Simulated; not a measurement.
# What PBE and CCSD(T) cost for C2H3NSi

C2H3NSi has 7 atoms, and is taken here as neutral and with spin multiplicity 1. A run at the CCSD(T)/def2-TZVPP level (177 basis functions) needed 34 s, on 2 threads of an Arm Neoverse V2. Every run below took under a minute.

Neighbour distances: Si–C 1.67 Å, C–N 1.22 to 1.23 Å, Si–H 1.47 to 1.48 Å, C–H 1.09 Å. Single points, computed with an electronic-structure code. Settings: def2-TZVPP (177 functions). Each one ran with 2 threads of an Arm Neoverse V2.

| Method | Energy (hartree) | Correlation energy (hartree) | HOMO–LUMO gap (eV) | Wall time | Notes |
| --- | --- | --- | --- | --- | --- |
| PBE-D4 | −421.86672 | – | – | 1.6 s |  |
| r²SCAN-D4 | −422.06559 | – | – | 3.3 s |  |
| B3LYP-D4 | −422.19853 | – | – | 2.2 s |  |
| PBE0-D4 | −421.88176 | – | 4.04 | 2.1 s |  |
| ωB97M-V | −422.08096 | – | – | 7.0 s |  |
| CCSD(T) | −421.43008 | −0.68927 | – | 34 s | 8 frozen orbitals |

With matching settings and hardware, r²SCAN-D4 took about 2.0 times as long as PBE-D4, ωB97M-V about 4.2 times and CCSD(T) about 21 times.

The CCSD(T) run was launched with `dft run in.yaml --threads 2 --pin off --events-out ev --progress --plain --max-ram 4352MiB`.

Times are wall-clock times, each measured once on a shared host, where other jobs can slow it. The program was a development build of December 2026, and later builds may differ in speed. Unless noted, its times include a search for a lower state from other starts. Results belong to these settings; their convergence is not shown here.
